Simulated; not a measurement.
ZnGa46N48: results and run times by method

The system is a supercell of composition ZnGa46N48 with a charge of −4 per cell. A run at the HSE06 level (95 atoms, 1×1×1 shifted k mesh) needed 30 s, on one NVIDIA H100 GPU and 4 threads of an AMD EPYC 7R13 (Zen 3). Every run below took under a minute.

Cell: 95 atoms, edges of 11.150, 11.150 and 10.487 Å, angles of 90°, 90° and 120°, 11.88 Å³ per atom. Single points with forces, computed with an electronic-structure code. Settings: a 1×1×1 shifted k mesh; no spin polarisation. Each one ran with one NVIDIA H100 GPU and 4 threads of an AMD EPYC 7R13 (Zen 3).

Method  Basis                         Gap (eV)  Largest force (eV/Å)  Wall time
r²SCAN  PAW (an earlier set), 500 eV  2.37      0.252                 4.4 s
HSE06   PAW (an earlier set), 420 eV  3.23      0.343                 30 s

No cost ratio is given, since the runs differ in settings.

Times are wall-clock times, each measured once on a host shared with other jobs, which makes it rough. Other jobs may have used the GPU too. The program was a development build of December 2026, and later builds may differ in speed. Gaps lie between the cell's highest filled and lowest empty level on the k mesh. The results hold for the settings shown, and need not be converged.
